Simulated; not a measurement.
# Timings for Ti3Si: PBE and r²SCAN

The system is a crystal of composition Ti3Si. A relaxation of cell and atoms at the r²SCAN level (8 atoms, 12×12×8 k mesh) took 5.0 min, on 1 thread of an Arm Neoverse V1. Every run below took under ten minutes.

Starting cell: 8 atoms, space group P6_3/mmc, edges of 5.631, 5.631 and 4.505 Å, angles of 90°, 90° and 120°, 15.47 Å³ per atom. Relaxations of cell and atoms, computed with an electronic-structure code. Further output: fields on a grid. Settings: a 12×12×8 k mesh; no spin polarisation.
- PBE (plane waves to 420 eV with PAW): 3.4 min on 1 thread of an Intel Xeon at 2.7 GHz; relaxed volume 15.61 Å³/atom, no gap
- r²SCAN (plane waves to 500 eV with PAW): 5.0 min on 1 thread of an Arm Neoverse V1; relaxed volume 15.45 Å³/atom, no gap

No cost ratio is given, since the runs differ in hardware and settings.

The r²SCAN run was launched with `dft run input.yaml --threads 1 --pin off --max-ram 3072MiB --backend cpu --events-out ev --progress --plain --runs-dir out`.

Each time is the wall time of a single run on a host shared with other jobs, which makes it rough. The program was a development build of December 2026, and later builds may differ in speed. The results hold for the settings shown, and need not be converged.
